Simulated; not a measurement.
CH4SeSn: results and run times by method

CH4SeSn (SMILES [CH3][SnH]=[Se]) has 7 atoms, and is taken here as neutral and with spin multiplicity 1. A run at the r²SCAN-D4/def2-SVP level (92 basis functions) took 1.4 s, on 2 threads of an Arm Neoverse V2. Every run below took under ten seconds.

Neighbour distances: Sn–Se 2.35 Å, Sn–C 2.23 Å, Sn–H 1.81 Å, C–H 1.08 to 1.09 Å. Single points, computed with an electronic-structure code. Each one ran with 2 threads of an Arm Neoverse V2.

Method     Basis                    Energy (hartree)  Wall time  Notes
r²SCAN-D4  def2-SVP (92 functions)  −2656.08906       1.4 s      no search from other starts; core potential
HF         STO-3G (54 functions)    −8376.59234       0.42 s

No ratio is drawn from the two times, since the runs differ in settings.

The r²SCAN-D4/def2-SVP run was launched with:
    dft run input.yaml --threads 2 --pin off --max-ram 4350MiB --events-out events.jsonl --progress --plain --runs-dir runs

Each time is the wall time of a single run on a host shared with other jobs, which makes it rough. The times of the program are those of a development build of December 2026. Unless noted, its times include a search for a lower state from other starts. The results hold for the settings shown, and need not be converged.
